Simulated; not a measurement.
# How long does r²SCAN take for SiS2?

The system is a crystal of composition SiS2. A relaxation of cell and atoms at the r²SCAN+rVV10 level (6 atoms, 4×4×8 k mesh) needed 45 s, on 2 threads of an Intel Xeon Platinum 8488C (Sapphire Rapids). Every run below took under a minute.

Starting cell: 6 atoms, space group P4_2/mnm, edges of 5.546, 5.546 and 3.339 Å, angles of 90°, 17.12 Å³ per atom. Relaxation of cell and atoms, run with an electronic-structure code. Settings: plane waves to 500 eV with PAW; a 4×4×8 k mesh; no spin polarisation. r²SCAN+rVV10 took 45 s on 2 threads of an Intel Xeon Platinum 8488C (Sapphire Rapids). Result: relaxed volume 17.40 Å³/atom, gap 0.09 eV.

Starting cell: 6 atoms, space group P4_2/mnm, edges of 5.161, 5.161 and 3.362 Å, angles of 90°, 14.92 Å³ per atom. Relaxation of cell and atoms, run with an electronic-structure code. Settings: plane waves to 420 eV with PAW; a 4×4×6 k mesh; no spin polarisation. PBEsol took 20 s on 1 thread of an Arm Neoverse V1. Result: relaxed volume 17.10 Å³/atom, gap 0.28 eV.

The r²SCAN+rVV10 run was launched with `dft run input.yaml --threads 2 --pin off --max-ram 2211MiB --backend cpu --events-out ev --progress --plain --runs-dir out`.

Times are wall-clock times, each measured once on a shared host, where other jobs can slow it. The times of the program are those of a development build of December 2026. Gaps are read on the k mesh, which can miss the band edges. Results belong to these settings; their convergence is not shown here.
